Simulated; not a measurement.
How long does CCSD(T) take for SnH2O2Br2?

SnH2O2Br2 has 7 atoms, and is taken here as neutral and with spin multiplicity 3, which need not be its ground state. A run at the CCSD(T)/def2-SVP level (128 basis functions) finished in 4.2 min, on 2 threads of an Arm Neoverse V2.

Neighbour distances: Sn–Br 2.70 to 2.88 Å, Br–Br 2.92 Å, Sn–O 1.98 to 2.01 Å, O–H 0.97 Å. Single points, run with an electronic-structure code. Settings: unrestricted; core potential. Each run used 2 threads of an Arm Neoverse V2.

Method   Basis                       Energy (hartree)  Correlation energy (hartree)  Wall time  Notes
MP2      def2-TZVPP (236 functions)  −5510.51410       −1.33722                      48 s       24 frozen orbitals
CCSD(T)  def2-SVP (128 functions)    −5509.30775       −0.97482                      4.2 min    24 frozen orbitals

No ratio is drawn from the two times, since the runs differ in settings.

The CCSD(T)/def2-SVP run was launched with:
    dft run input.yaml --threads 2 --pin off --max-ram 6090MiB --events-out events.jsonl --progress --plain --runs-dir runs

Times are wall-clock times, each measured once on a host shared with other jobs, which makes it rough. The program was a development build of December 2026, and later builds may differ in speed. Unless noted, its times include a search for a lower state from other starts. Results belong to these settings; their convergence is not shown here.
